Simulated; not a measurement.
The cost of calculations on Mg31FeO32

The system is a supercell of composition Mg31FeO32 with a charge of −1 per cell. A run at the r²SCAN level (64 atoms, 1×1×1 shifted k mesh) finished in 10 s, on one NVIDIA GB300 GPU and 8 threads of an Arm Neoverse V2. Every run below took under a minute.

Cell: 64 atoms, edges of 8.429 Å, angles of 90°, 9.36 Å³ per atom. Single point with forces, populations and analysis of states, run with an electronic-structure code. Settings: plane waves to 500 eV with PAW; a 1×1×1 shifted k mesh; spin-polarised; symmetry off. r²SCAN took 10 s on one NVIDIA GB300 GPU and 8 threads of an Arm Neoverse V2. Result: gap 1.12 eV, net moment 3.00 μB.

Starting cell: 64 atoms, edges of 8.429 Å, angles of 90°, 9.36 Å³ per atom. Its atoms' positions may differ from those above. Relaxation of the atoms, computed with an electronic-structure code. Further output: populations. Settings: plane waves to 420 eV with PAW; a 1×1×1 shifted k mesh; spin-polarised; symmetry off. PBEsol took 12 s on one NVIDIA GB300 GPU and 8 threads of an Arm Neoverse V2. Result: gap 0.42 eV, net moment 3.00 μB.

The r²SCAN run was launched with:
    dft run in.yaml --threads 8 --pin off --max-ram 118750MiB --runs-dir r --events-out ev --progress --plain --backend cuda --devices 0,

Each time is the wall time of a single run on a shared host, where other jobs can slow it. Other jobs may have used the GPU too. The times of the program are those of a development build of December 2026. With spin, its times can include a search for a lower state. Gaps lie between the cell's highest filled and lowest empty level on the k mesh. The 1×1×1 mesh is coarse, and a denser one would cost more. The results hold for the settings shown, and need not be converged.
